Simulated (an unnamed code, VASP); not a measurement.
# In4Ga2Sb2As4: results and run times by method

The system is an interface cell of composition In4Ga2Sb2As4. A run at the HSE06 level (12 atoms, 4×4×1 k mesh) took 9.2 s in the unnamed code, on one NVIDIA GB200 GPU and 8 threads of an Arm Neoverse V2.

Cell: 12 atoms, edges of 4.304, 4.304 and 21.180 Å, angles of 90°, 90° and 120°. Single point with forces, populations and analysis of states, run with the unnamed code. Settings: plane waves to 420 eV with PAW; a 4×4×1 k mesh; no spin polarisation. HSE06 took 9.2 s on one NVIDIA GB200 GPU and 8 threads of an Arm Neoverse V2. Result: no gap, largest force 0.072 eV/Å.

The cell is the same as above. Single point with forces and stress, computed with VASP 6.6.1. Settings: plane waves to 400 eV with PAW (As, Ga_d, In_d, Sb); a 6×6×2 k mesh; no spin polarisation; PBEsol with 1 MPI rank on a virtual AMD Turin. Result: no gap, largest force 0.011 eV/Å.

A busy host probably lengthened the run of PBEsol.

The HSE06 run was launched with `dft run in.yaml --threads 8 --pin off --max-ram 118750MiB --runs-dir r --events-out ev --progress --plain --backend cuda --devices 0, --max-vram 170GiB`.

Each time is the wall time of a single run on a shared host, where other jobs can slow it. Other jobs may have used the GPU too. The unnamed code was a development build of December 2026, and later builds may differ in speed. The results hold for the settings shown, and need not be converged.
